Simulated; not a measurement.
# CH5LiSi2: results and run times by method

CH5LiSi2 (SMILES [Li][SiH2]C=[SiH2]) has 9 atoms, and is taken here as neutral and with spin multiplicity 1. A run at the CCSD(T)/def2-TZVPP level (204 basis functions) took 57 s, on 2 threads of an Arm Neoverse V2.

Neighbour distances: Si–C 1.71 to 1.87 Å, Li–Si 2.48 Å, Si–H 1.48 to 1.51 Å, C–H 1.09 Å. Single points, computed with an electronic-structure code. Settings: def2-TZVPP (204 functions). Hardware for each run: 2 threads of an Arm Neoverse V2.

| Method | Energy (hartree) | Correlation energy (hartree) | HOMO–LUMO gap (eV) | Wall time | Notes |
| --- | --- | --- | --- | --- | --- |
| PBE-D4 | −627.20552 | – | – | 2.8 s |  |
| r²SCAN-D4 | −627.49706 | – | – | 6.5 s |  |
| B3LYP-D4 | −627.64810 | – | – | 3.4 s |  |
| PBE0-D4 | −627.26938 | – | 3.41 | 3.7 s |  |
| ωB97M-V | −627.49807 | – | – | 13 s |  |
| CCSD(T) | −626.57832 | −0.52944 | – | 57 s | 11 frozen orbitals |

On like hardware and at like settings, r²SCAN-D4 took about 2.3 times as long as PBE-D4, ωB97M-V about 4.5 times and CCSD(T) about 20 times.

The CCSD(T) run was launched with `dft run in.yaml --threads 2 --pin off --events-out ev --progress --plain --max-ram 4352MiB`.

Times are wall-clock times, each measured once on a host shared with other jobs, which makes it rough. The program was a development build of December 2026, and later builds may differ in speed. Unless noted, its times include a search for a lower state from other starts. The results hold for the settings shown, and need not be converged.
